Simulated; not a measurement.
# How long does CCSD(T) take for C4H6S?

C4H6S (SMILES CC=C1CS1) has 11 atoms, and is taken here as neutral and with spin multiplicity 1. A run at the CCSD(T)/def2-TZVPP level (250 basis functions) needed 2.4 min, on 4 threads of an Arm Neoverse V1. Every run below took under five minutes.

Neighbour distances: C–S 1.73 to 1.83 Å, C–C 1.32 to 1.49 Å, C–H 1.09 Å. Single points, computed with an electronic-structure code. Each run used 4 threads of an Arm Neoverse V1.

| Method | Basis | Energy (hartree) | Correlation energy (hartree) | HOMO–LUMO gap (eV) | Dipole (D) | Wall time | Notes |
| --- | --- | --- | --- | --- | --- | --- | --- |
| LDA | def2-TZVPP (250 functions) | −551.41636 | – | 4.00 | – | 2.2 s |  |
| BLYP-D4 | def2-TZVPP (250 functions) | −554.18660 | – | 4.00 | – | 2.7 s |  |
| B97M-V | def2-TZVPP (250 functions) | −554.15414 | – | 4.55 | – | 11 s |  |
| r²SCAN-D4 | def2-TZVPP (250 functions) | −554.12613 | – | 4.49 | 1.69 | 7.5 s | also forces |
| BHLYP-D4 | def2-TZVPP (250 functions) | −554.14937 | – | 8.12 | – | 4.9 s |  |
| HSE06-D4 | def2-TZVPP (250 functions) | −553.90715 | – | 5.37 | – | 5.0 s |  |
| PBE0-D4 | def2-TZVPP (250 functions) | −553.92434 | – | 6.15 | – | 4.6 s |  |
| PBE-QIDH | def2-TZVPP (250 functions) | −553.80371 | – | – | – | 8.5 s | 9 frozen orbitals |
| MP2 | aug-pcseg-2 (372 functions) | −553.33044 | −0.83245 | – | – | 12 s | 9 frozen orbitals; density fitting; also forces |
| RPA@PBE | def2-TZVPP (250 functions) | −553.82544 | −1.37048 | – | – | 6.5 s | 9 frozen orbitals |
| CCSD(T) | def2-TZVPP (250 functions) | −553.42272 | −0.91709 | – | – | 2.4 min | 9 frozen orbitals |

At the same numerical settings on the same kind of machine, PBE-QIDH/def2-TZVPP took about 3.9 times as long as LDA/def2-TZVPP, RPA@PBE/def2-TZVPP about 2.9 times and CCSD(T)/def2-TZVPP about 64 times. No ratio to LDA/def2-TZVPP is drawn for r²SCAN-D4/def2-TZVPP or MP2/aug-pcseg-2, since the runs differ in settings.

The CCSD(T)/def2-TZVPP run was launched with `dft run in.yaml --threads 4 --pin off --events-out ev --progress --plain --max-ram 10444MiB`.

Times are wall-clock times, each measured once on a shared host, where other jobs can slow it. The program was a development build of December 2026, and later builds may differ in speed. Unless noted, its times include a search for a lower state from other starts. Results belong to these settings; their convergence is not shown here.
